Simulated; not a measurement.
# CuSi127: results and run times by method

The system is a supercell of composition CuSi127 with a charge of −1 per cell. A run at the HSE06 level (128 atoms, 1×1×1 shifted k mesh) needed 46 s, on one NVIDIA H100 GPU and 4 threads of an AMD EPYC 7R13 (Zen 3), building on an earlier run.

Cell: 128 atoms, edges of 15.471 Å, angles of 60°, 20.46 Å³ per atom. Single points with forces, run with an electronic-structure code. Settings: no spin polarisation. Each one ran with one NVIDIA H100 GPU and 4 threads of an AMD EPYC 7R13 (Zen 3).
- PBE (plane waves to 420 eV with PAW (an earlier set); 2×2×2 shifted mesh; started from an earlier run; also populations and analysis of states): 17 s; no gap, largest force 0.410 eV/Å
- r²SCAN (plane waves to 500 eV with PAW (an earlier set); 2×2×2 shifted mesh): 13 s; no gap, largest force 0.342 eV/Å
- HSE06 (plane waves to 420 eV with PAW (an earlier set); 1×1×1 shifted mesh; started from an earlier run; also populations and analysis of states): 46 s; gap 0.61 eV, largest force 0.222 eV/Å

No ratio to PBE is drawn for r²SCAN or HSE06, since the runs differ in settings.

Each time is the wall time of a single run on a host shared with other jobs, which makes it rough. Other jobs may have used the GPU too. The times of the program are those of a development build of December 2026. Gaps lie between the cell's highest filled and lowest empty level on the k mesh. Results belong to these settings; their convergence is not shown here.
